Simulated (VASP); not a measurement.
# How long does HSE06 take for BSiCP?

The system is an interface cell of composition BSiCP. A run at the HSE06 level (4 atoms, 6×6×1 k mesh) needed 8.8 min in VASP, with 1 MPI rank on an Intel Xeon (Emerald Rapids).

Cell: 4 atoms, edges of 3.140, 3.140 and 18.200 Å, angles of 90°, 90° and 120°. Single points with forces and stress, run with VASP 6.6.1. Settings: no spin polarisation.

| Method | Basis | k mesh | Gap (eV) | Largest force (eV/Å) | Wall time | Hardware | Notes |
| --- | --- | --- | --- | --- | --- | --- | --- |
| PBE | PAW (B, C, P, Si), 520 eV | 12×12×1 | 0.58 | 0.056 | 59 s | 1 MPI rank, AMD EPYC (Zen 5) |  |
| r²SCAN+rVV10 | PAW (B, C, P, Si), 580 eV | 12×12×1 | 0.73 | 0.002 | 11 min | 1 MPI rank, Intel Xeon Platinum 8259CL (Cascade Lake) | also fields on a grid |
| HSE06 | PAW (B, C, P, Si), 520 eV | 6×6×1 | 1.00 | 0.065 | 8.8 min | 1 MPI rank, Intel Xeon (Emerald Rapids) | also fields on a grid |

No ratio to PBE is drawn for r²SCAN+rVV10 or HSE06, since the runs differ in hardware and settings. The times of r²SCAN+rVV10 and HSE06 include a first step with PBE, which took 91 s and 31 s.

Each step of the HSE06 run was launched with `mpirun -np 1 vasp_std > vasp.out`.

Each time is the wall time of a single run on a shared host, where other jobs can slow it. Gaps lie between the cell's highest filled and lowest empty level on the k mesh. Results belong to these settings; their convergence is not shown here.
